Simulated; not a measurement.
# C6H5ClO3Ru: results and run times by method

C6H5ClO3Ru has 16 atoms, and is taken here as neutral and with spin multiplicity 1. A geometry optimisation at the B3LYP/def2-tzvp level (386 basis functions) took 9.3 min, on 4 threads of an Arm Neoverse N1. Every run below took under ten minutes.

Neighbour distances at the start include: Ru–Cl 2.42 Å, Ru–C 1.94 to 2.26 Å, C–O 1.14 Å, C–C 1.42 Å. Geometry optimisations, run with an electronic-structure code. Settings: def2-tzvp (386 functions); core potential.
- LDA: 2.9 min on 4 threads of an Arm Neoverse N1; energy −1007.44566 hartree, dipole 3.59 D
- PBE: 87 s on 4 threads of an Intel Xeon Platinum 8488C (Sapphire Rapids); energy −1012.10697 hartree, dipole 3.82 D
- r²SCAN: 3.5 min on 4 threads of an Intel Xeon Platinum 8259CL (Cascade Lake); energy −1012.55920 hartree, dipole 4.04 D
- HF: 7.3 min on 4 threads of an Arm Neoverse N1; energy −1008.61506 hartree, dipole 5.99 D
- B3LYP: 9.3 min on 4 threads of an Arm Neoverse N1; energy −1012.80542 hartree, dipole 4.21 D
- PBE0: 7.1 min on 4 threads of an AMD EPYC 7R43 (Zen 3); energy −1012.08012 hartree, dipole 4.11 D

No ratio to PBE is drawn for r²SCAN, B3LYP or PBE0, since the runs differ in hardware.

The B3LYP run was launched with `dft run input.yaml --threads 4 --pin off --max-ram 6144MiB --backend cpu --events-out ev --progress --plain --runs-dir out`.

Each time is the wall time of a single run on a shared host, where other jobs can slow it. The program was a development build of December 2026, and later builds may differ in speed. Unless noted, its times include a search for a lower state from other starts. Results belong to these settings; their convergence is not shown here.
